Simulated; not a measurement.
CH4KNS at 2 levels of theory: results, times and hardware

CH4KNS has 8 atoms, and is taken here as neutral and with spin multiplicity 1. A run at the r²SCAN-D4/def2-SVP level (90 basis functions) took 2.0 s, on 2 threads of an Arm Neoverse V1. Every run below took under ten seconds.

Neighbour distances include: K–N 2.63 Å, K–C 3.46 Å, C–S 1.76 Å, C–N 1.25 Å. Single points, computed with an electronic-structure code. Each run used 2 threads of an Arm Neoverse V1.

Method     Basis                    Energy (hartree)  Wall time  Notes
r²SCAN-D4  def2-SVP (90 functions)  −1092.89629       2.0 s      no search from other starts
HF         STO-3G (36 functions)    −1079.59027       0.16 s

No cost ratio is given, since the runs differ in settings.

The r²SCAN-D4/def2-SVP run was launched with:
    dft run input.yaml --threads 2 --pin off --max-ram 4350MiB --events-out events.jsonl --progress --plain --runs-dir runs

Each time is the wall time of a single run on a shared host, where other jobs can slow it. The times of the program are those of a development build of December 2026. Unless noted, its times include a search for a lower state from other starts. The results hold for the settings shown, and need not be converged.
